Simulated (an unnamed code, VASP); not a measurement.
# What PBE and B3LYP cost for CaSi2

The system is a crystal of composition CaSi2. A run at the B3LYP level (3 atoms, 4×4×3 k mesh) took 39 s in the unnamed code, on 2 threads of an Intel Xeon 6975P-C (Granite Rapids).

Cell: 3 atoms, space group P-3m1, edges of 3.850, 3.850 and 5.200 Å, angles of 90°, 90° and 120°, 22.25 Å³ per atom. Single points with forces and stress, run with the unnamed code. Settings: no spin polarisation.

| Method | Basis | k mesh | Gap (eV) | Pressure (GPa) | Largest force (eV/Å) | Wall time | Hardware | Notes |
| --- | --- | --- | --- | --- | --- | --- | --- | --- |
| PBE | PAW, 420 eV | 8×8×5 | none | −1.2 | 0.857 | 1.5 s | 2 threads, Intel Xeon 6975P-C (Granite Rapids) | also bands on a path |
| r²SCAN | PAW, 500 eV | 8×8×5 | none | −1.7 | 0.981 | 3.6 s | 2 threads, Intel Xeon Platinum 8488C (Sapphire Rapids) | also bands on a path |
| HF | PAW, 420 eV | 4×4×3 | 5.24 | 3.9 | 1.426 | 43 s | 2 threads, Intel Xeon 6975P-C (Granite Rapids) | also bands on a path |
| B3LYP | PAW, 420 eV | 4×4×3 | – | 0.5 | 0.880 | 39 s | 2 threads, Intel Xeon 6975P-C (Granite Rapids) | also bands on a path |
| PBE0 | PAW, 420 eV | 4×4×3 | – | −1.6 | 0.994 | 53 s | 2 threads, Intel Xeon 6975P-C (Granite Rapids) | also bands on a path |
| PBEsol0 | PAW, 420 eV | 4×4×3 | – | −2.8 | 0.981 | 56 s | 2 threads, Intel Xeon 6975P-C (Granite Rapids) | also bands on a path |
| r²SCANh | PAW, 500 eV | 4×4×3 | 0.74 | −1.5 | 1.000 | 6.3 s | 1 × NVIDIA H100 + 2 threads, AMD EPYC 7R13 (Zen 3) | also fields on a grid |

At the same numerical settings on the same kind of machine, B3LYP took about 0.90 times as long as HF. A ratio under one can come from fewer iterations or a quieter host. No ratio to HF is drawn for PBE0, PBEsol0 or r²SCANh, because of different hardware or settings or possibly different loads on the hosts. The forces show that the atoms are well away from equilibrium.

The cell is the same as above. Single points with forces and stress, run with VASP 6.6.1. Settings: no spin polarisation.

| Method | Basis | k mesh | Gap (eV) | Pressure (GPa) | Largest force (eV/Å) | Hardware |
| --- | --- | --- | --- | --- | --- | --- |
| PBE | PAW (Ca_sv, Si), 520 eV | 8×8×5 | none | −1.2 | 0.873 | 1 MPI rank, AMD EPYC 7R43 (Zen 3) |
| r²SCANh | PAW (Ca_sv, Si), 440 eV | 4×4×3 | 0.78 | −1.5 | 1.029 | 1 MPI rank, Intel Xeon Platinum 8488C (Sapphire Rapids) |

The forces show that the atoms are well away from equilibrium.

Starting cell: 3 atoms, space group P-3m1, edges of 3.927, 3.927 and 4.997 Å, angles of 90°, 90° and 120°, 22.25 Å³ per atom. Relaxations at fixed volume, run with the unnamed code. Settings: an 8×8×6 k mesh; no spin polarisation. Each one ran with 4 threads of an Arm Neoverse V1.

| Method | Basis | Gap (eV) | Wall time |
| --- | --- | --- | --- |
| revPBE-D3(BJ) | PAW, 420 eV | none | 2.4 s |
| r²SCAN-D4 | PAW, 500 eV | none | 5.8 s |

No cost ratio is given, since the runs differ in settings.

The B3LYP run was launched with `dft run input.yaml --threads 2 --pin off --max-ram 5632MiB --backend cpu --events-out ev --progress --plain --runs-dir out`.

Each time is the wall time of a single run on a shared host, where other jobs can slow it. Other jobs may have used the GPU too. The unnamed code was a development build of December 2026, and later builds may differ in speed. Gaps are read on the k mesh, which can miss the band edges. The results hold for the settings shown, and need not be converged.
